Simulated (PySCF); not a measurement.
# The cost of calculations on C4H7O2

C4H7O2 (SMILES C[CH]OC(C)=O) has 13 atoms, and is taken here as neutral and with spin multiplicity 2. A run at the PBE0-D3(BJ)/def2-TZVP level (228 basis functions) needed 36 s in PySCF, on 1 thread of an Arm Neoverse N1. Every run below took under a minute.

Neighbour distances: C–O 1.20 to 1.37 Å, C–C 1.47 to 1.50 Å, C–H 1.09 to 1.11 Å. Single points, run with PySCF 2.14.0 (with in-house routines). Settings: def2-TZVP (228 functions); unrestricted; density fitting. Hardware for each run: 1 thread of an Arm Neoverse N1.

| Method | Energy (hartree) | Dipole (D) | Wall time |
| --- | --- | --- | --- |
| OPBE | −307.02217 | 2.11 | 46 s |
| PBE0-D3(BJ) | −306.82359 | 2.15 | 36 s |

With matching settings and hardware, PBE0-D3(BJ) took about 0.78 times as long as OPBE. A ratio under one can come from fewer iterations or a quieter host.

Times are wall-clock times, each measured once on a host shared with other jobs, which makes it rough. The results hold for the settings shown, and need not be converged.
